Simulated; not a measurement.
# Si2H3Cl4 at 12 levels of theory: results, times and hardware

Si2H3Cl4 has 9 atoms, and is taken here as neutral and with spin multiplicity 2. A run at the CCSD(T)/def2-TZVPP level (294 basis functions) took 25 s, on one NVIDIA H100 GPU and 4 threads of an AMD EPYC 7R13 (Zen 3).

Neighbour distances: Si–Cl 2.02 to 2.03 Å, Si–H 1.53 Å. No bond of normal length joins SiCl4, SiH, H and H, which come within 0.80 Å. The geometry need not be a minimum. Single points, computed with an electronic-structure code. Settings: unrestricted.

| Method | Basis | Energy (hartree) | Correlation energy (hartree) | Wall time | Hardware | Notes |
| --- | --- | --- | --- | --- | --- | --- |
| BLYP-D4 | def2-TZVPP (294 functions) | −2421.75234 | – | 4.0 s | 4 threads, AMD EPYC 7R13 (Zen 3) |  |
| PBE-D4 | def2-TZVPP (294 functions) | −2420.70958 | – | 4.6 s | 4 threads, AMD EPYC 7R13 (Zen 3) |  |
| B97M-V | def2-TZVPP (294 functions) | −2421.12807 | – | 19 s | 4 threads, AMD EPYC 7R13 (Zen 3) |  |
| r²SCAN-D4 | def2-TZVPP (294 functions) | −2421.58018 | – | 11 s | 4 threads, AMD EPYC 7R13 (Zen 3) |  |
| HF | STO-3G (57 functions) | −2391.27076 | – | 0.55 s | 4 threads, AMD EPYC 7R13 (Zen 3) |  |
| B3LYP-D4 | def2-TZVPP (294 functions) | −2421.86667 | – | 11 s | 4 threads, AMD EPYC 7R13 (Zen 3) |  |
| PBE0-D4 | def2-TZVPP (294 functions) | −2420.91112 | – | 15 s | 4 threads, AMD EPYC 7R13 (Zen 3) |  |
| ωB97M-V | def2-TZVPP (294 functions) | −2421.61807 | – | 24 s | 4 threads, AMD EPYC 7R13 (Zen 3) |  |
| B2PLYP | def2-TZVPP (294 functions) | −2420.98322 | – | 13 s | 4 threads, AMD EPYC 7R13 (Zen 3) | 30 frozen orbitals |
| MP2 | def2-QZVPP (510 functions) | −2418.93212 | −1.09336 | 10 s | 1 × NVIDIA H100 + 4 threads, AMD EPYC 7R13 (Zen 3) | 30 frozen orbitals |
| RPA@PBE | def2-TZVPP (294 functions) | −2419.37735 | −1.68751 | 9.5 s | 4 threads, AMD EPYC 7R13 (Zen 3) | 30 frozen orbitals |
| CCSD(T) | def2-TZVPP (294 functions) | −2418.89849 | −1.12860 | 25 s | 1 × NVIDIA H100 + 4 threads, AMD EPYC 7R13 (Zen 3) | 30 frozen orbitals |

No ratio to PBE-D4/def2-TZVPP is drawn for the higher levels, because of different hardware or settings or searches for a lower state.

Neighbour distances at the start: Si–Cl 2.00 to 2.05 Å, Si–H 1.50 to 1.74 Å. No bond of normal length joins SiCl4, SiH2 and H, which come within 0.81 Å. Geometry optimisation, run with an electronic-structure code. Settings: def2-TZVP (240 functions); unrestricted. PBE0-D4 took 2.4 min on one NVIDIA H100 GPU and 4 threads of an AMD EPYC 7R13 (Zen 3). Result: energy −2420.90998 hartree, dipole 0.87 D.

The CCSD(T)/def2-TZVPP run was launched with `dft run in.yaml --threads 4 --pin off --events-out ev --progress --plain --max-ram 66560MiB --backend cuda --devices 0, --max-vram 37GiB`.

Each time is the wall time of a single run on a shared host, where other jobs can slow it. Other jobs may have used the GPU too. The program was a development build of December 2026, and later builds may differ in speed. Unless noted, its times include a search for a lower state from other starts. The results hold for the settings shown, and need not be converged.
